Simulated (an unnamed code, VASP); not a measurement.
# AlB17N18: results and run times by method

The system is a supercell of composition AlB17N18 with a charge of −1 per cell. A run at the HSE06 level (36 atoms, 1×1×1 shifted k mesh) needed 34 s in the unnamed code, on 8 threads of an Arm Neoverse V1, building on an earlier run.

Cell: 36 atoms, edges of 7.465, 7.465 and 6.495 Å, angles of 90°, 90° and 120°, 8.71 Å³ per atom. Single points with forces, run with the unnamed code. Settings: a 1×1×1 shifted k mesh; spin-polarised; total moment held.

| Method | Basis | Gap (eV) | Largest force (eV/Å) | Net moment (μB) | Wall time | Hardware | Notes |
| --- | --- | --- | --- | --- | --- | --- | --- |
| PBE | PAW (an earlier set), 550 eV | 0.93 | 0.035 | 1.00 | 4.9 s | 8 threads, Arm Neoverse V1 |  |
| r²SCAN | PAW (an earlier set), 500 eV | 1.58 | 0.376 | 1.00 | 7.9 s | 8 threads, Arm Neoverse V1 |  |
| HSE06 | PAW (an earlier set), 420 eV | 2.11 | 0.391 | 1.00 | 34 s | 8 threads, Arm Neoverse V1 | started from an earlier run; also populations, field gradients and analysis of states |
| HSE06 | PAW (an earlier set), 420 eV | 2.11 | 0.391 | 1.00 | 24 s | 1 × NVIDIA H100 + 2 threads, AMD EPYC 7R13 (Zen 3) | started from an earlier run; also populations, field gradients and analysis of states |

No ratio to PBE is drawn for r²SCAN, HSE06 (CPU) or HSE06 (GPU), since the runs differ in hardware or settings.

The cell is the same as above. Single points with forces, stress and populations, run with VASP 6.6.1. Settings: a 1×1×1 shifted k mesh; spin-polarised; symmetry off; total moment held. Each run used 1 MPI rank on an AMD EPYC (Zen 5).

| Method | Basis | Largest force (eV/Å) | Net moment (μB) | Notes |
| --- | --- | --- | --- | --- |
| PBE | PAW (Al, B, N), 520 eV | 0.046 | 1.00 |  |
| r²SCAN | PAW (Al, B, N), 580 eV | 0.368 | 1.00 |  |
| HSE06 | PAW (Al, B, N), 520 eV | 0.374 | 1.00 | PRECFOCK = Fast; also field gradients |

The HSE06 (unnamed code, CPU) run was launched with `dft run input.yaml --threads 8 --pin off --max-ram 18841MiB --backend cpu --events-out ev --progress --plain --runs-dir out`.

Times are wall-clock times, each measured once on a host shared with other jobs, which makes it rough. Other jobs may have used the GPU too. The unnamed code was a development build of December 2026, and later builds may differ in speed. With spin, its times can include a search for a lower state. Gaps lie between the cell's highest filled and lowest empty level on the k mesh. The 1×1×1 mesh is coarse, and a denser one would cost more. Results belong to these settings; their convergence is not shown here.
